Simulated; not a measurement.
# MoHCl2: results and run times by method

The system is a crystal of composition MoHCl2. A run at the r²SCAN level (8 atoms, 8×4×10 k mesh) finished in 1.9 min, on 1 thread of an Intel Xeon 6975P-C (Granite Rapids), building on an earlier run. Every run below took under five minutes.

Cell: 8 atoms, space group Pmmm, edges of 4.893, 9.543 and 3.707 Å, angles of 90°, 21.64 Å³ per atom. Single points with bands on a path and populations, computed with an electronic-structure code. Settings: an 8×4×10 k mesh; spin-polarised; started from an earlier run. Each one ran with 1 thread of an Intel Xeon 6975P-C (Granite Rapids).
- PBE (plane waves to 420 eV with PAW; also forces, stress, DOS, Bader charges and fields on a grid): 2.9 min; no gap, pressure 0.0 GPa
- r²SCAN (plane waves to 500 eV with PAW): 1.9 min; gap 0.19 eV

No ratio is drawn from the two times, since the runs differ in settings.

The r²SCAN run was launched with `dft run input.yaml --threads 1 --pin off --max-ram 2560MiB --backend cpu --events-out ev --progress --plain --runs-dir out`.

Times are wall-clock times, each measured once on a host shared with other jobs, which makes it rough. The program was a development build of December 2026, and later builds may differ in speed. With spin, its times can include a search for a lower state. Gaps are read on the k mesh, which can miss the band edges. Some runs may not have reached the lowest state. The results hold for the settings shown, and need not be converged.
